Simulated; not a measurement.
C4H2AlF: results and run times by method

C4H2AlF has 8 atoms, and is taken here as neutral and with spin multiplicity 1. A run at the CCSD(T)/def2-TZVPP level (225 basis functions) finished in 2.7 min, on 2 threads of an Arm Neoverse V1. Every run below took under five minutes.

Neighbour distances include: Al–F 1.65 Å, Al–C 1.88 Å, C–C 1.32 to 1.55 Å, Al–H 1.57 Å. Single points, run with an electronic-structure code. Hardware for each run: 2 threads of an Arm Neoverse V1.

Method      Basis                       Energy (hartree)  Correlation energy (hartree)  HOMO–LUMO gap (eV)  Dipole (D)  Wall time  Notes
BLYP-D4     def2-TZVPP (225 functions)  −495.83806        –                             2.53                –           2.9 s
revPBE-D4   def2-TZVPP (225 functions)  −495.77331        –                             2.57                –           2.9 s
B97M-V      def2-TZVPP (225 functions)  −495.80248        –                             3.11                –           13 s
r²SCAN-D4   def2-TZVPP (225 functions)  −495.72228        –                             2.92                2.47        7.0 s      also forces
HSE06-D4    def2-TZVPP (225 functions)  −495.46255        –                             3.86                –           4.7 s
PBE0-D4     def2-TZVPP (225 functions)  −495.48133        –                             4.64                –           4.3 s
r²SCAN0-D4  def2-TZVPP (225 functions)  −495.67984        –                             4.89                –           8.0 s
PBE-QIDH    def2-TZVPP (225 functions)  −495.34568        –                             –                   –           8.5 s      10 frozen orbitals
MP2         def2-QZVPP (415 functions)  −494.97428        −0.98861                      –                   –           27 s       10 frozen orbitals
RPA@PBE     def2-TZVPP (225 functions)  −495.34467        −1.44254                      –                   –           9.0 s      10 frozen orbitals
CCSD(T)     def2-TZVPP (225 functions)  −494.94765        −0.98048                      –                   –           2.7 min    10 frozen orbitals

On like hardware and at like settings, PBE-QIDH/def2-TZVPP took about 3.0 times as long as BLYP-D4/def2-TZVPP, RPA@PBE/def2-TZVPP about 3.2 times and CCSD(T)/def2-TZVPP about 56 times. No ratio to BLYP-D4/def2-TZVPP is drawn for r²SCAN-D4/def2-TZVPP or MP2/def2-QZVPP, since the runs differ in settings.

Neighbour distances at the start include: Al–F 1.68 Å, Al–C 1.90 Å, C–C 1.34 to 1.57 Å, Al–H 1.58 Å. Geometry optimisations, computed with an electronic-structure code.

Method     Basis                      Energy (hartree)  Dipole (D)  Wall time  Hardware
r²SCAN-D4  def2-SVP (98 functions)    −495.33742        2.50        76 s       1 thread, Arm Neoverse V1
PBE0-D4    def2-TZVP (204 functions)  −495.48060        2.46        45 s       2 threads, Arm Neoverse V1

No ratio is drawn from the two times, since the runs differ in hardware and settings.

The CCSD(T)/def2-TZVPP run was launched with:
    dft run in.yaml --threads 2 --pin off --events-out ev --progress --plain --max-ram 4352MiB

Each time is the wall time of a single run on a shared host, where other jobs can slow it. The program was a development build of December 2026, and later builds may differ in speed. Unless noted, its times include a search for a lower state from other starts. Results belong to these settings; their convergence is not shown here.
